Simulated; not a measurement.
# CH2OSn2: results and run times by method

CH2OSn2 (SMILES [O]1[CH]2[SnH]=[Sn]12) has 6 atoms, and is taken here as neutral and with spin multiplicity 1. A run at the r²SCAN-D4/def2-SVP level (90 basis functions) took 5.4 s, on 1 thread of an Intel Xeon at 2.5 GHz (Skylake/Cascade Lake).

Neighbour distances include: Sn–Sn 2.84 Å, Sn–O 2.12 Å, Sn–C 2.18 to 2.50 Å, C–O 1.30 Å. Single points, computed with an electronic-structure code. Each run used 1 thread of an Intel Xeon at 2.5 GHz (Skylake/Cascade Lake).
- r²SCAN-D4 (def2-SVP, 90 functions; no search from other starts; core potential): 5.4 s; energy −543.10487 hartree
- HF (STO-3G, 66 functions): 8.4 s; energy −12038.92257 hartree

No cost ratio is given, since the runs differ in settings.

The r²SCAN-D4/def2-SVP run was launched with `dft run input.yaml --threads 1 --pin off --max-ram 2610MiB --events-out events.jsonl --progress --plain --runs-dir runs`.

Times are wall-clock times, each measured once on a shared host, where other jobs can slow it. The program was a development build of December 2026, and later builds may differ in speed. Unless noted, its times include a search for a lower state from other starts. Results belong to these settings; their convergence is not shown here.
